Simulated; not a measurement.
The cost of calculations on CH5ClFGaSi

CH5ClFGaSi (SMILES F[CH2][GaH][SiH2]Cl) has 10 atoms, and is taken here as neutral and with spin multiplicity 1. A run at the CCSD(T)/def2-TZVPP level (264 basis functions) finished in 4.5 min, on 4 threads of an Arm Neoverse V2. Every run below took under five minutes.

Neighbour distances include: Ga–Si 2.41 Å, Ga–C 1.99 Å, Si–Cl 2.08 Å, C–F 1.39 Å. Single points, run with an electronic-structure code. Each one ran with 4 threads of an Arm Neoverse V2.

Method     Basis                       Energy (hartree)  Correlation energy (hartree)  HOMO–LUMO gap (eV)  Dipole (D)  Wall time  Notes
PBE-D4     def2-TZVPP (264 functions)  −2814.83466       –                             3.26                2.15        2.8 s      also forces
r²SCAN-D4  def2-TZVPP (264 functions)  −2815.47727       –                             3.72                2.24        5.5 s      also forces
B3LYP-D4   def2-TZVPP (264 functions)  −2815.71498       –                             4.77                2.34        6.5 s      also forces
PBE0-D4    def2-TZVPP (264 functions)  −2814.94547       –                             5.22                –           4.1 s
ωB97X-V    def2-TZVPP (264 functions)  −2815.27445       –                             9.40                –           9.5 s
B2PLYP     def2-TZVPP (264 functions)  −2814.89993       –                             –                   –           7.0 s      21 frozen orbitals
MP2        def2-QZVPP (493 functions)  −2813.34370       −1.26955                      –                   –           27 s       21 frozen orbitals
CCSD(T)    def2-TZVPP (264 functions)  −2813.04652       −1.04063                      –                   –           4.5 min    21 frozen orbitals

On like hardware and at like settings, r²SCAN-D4/def2-TZVPP took about 2.0 times as long as PBE-D4/def2-TZVPP, and B3LYP-D4/def2-TZVPP about 2.3 times. No ratio to PBE-D4/def2-TZVPP is drawn for the other higher levels, since the runs differ in settings.

The CCSD(T)/def2-TZVPP run was launched with:
    dft run in.yaml --threads 4 --pin off --events-out ev --progress --plain --max-ram 10444MiB

Times are wall-clock times, each measured once on a host shared with other jobs, which makes it rough. The times of the program are those of a development build of December 2026. Unless noted, its times include a search for a lower state from other starts. The results hold for the settings shown, and need not be converged.
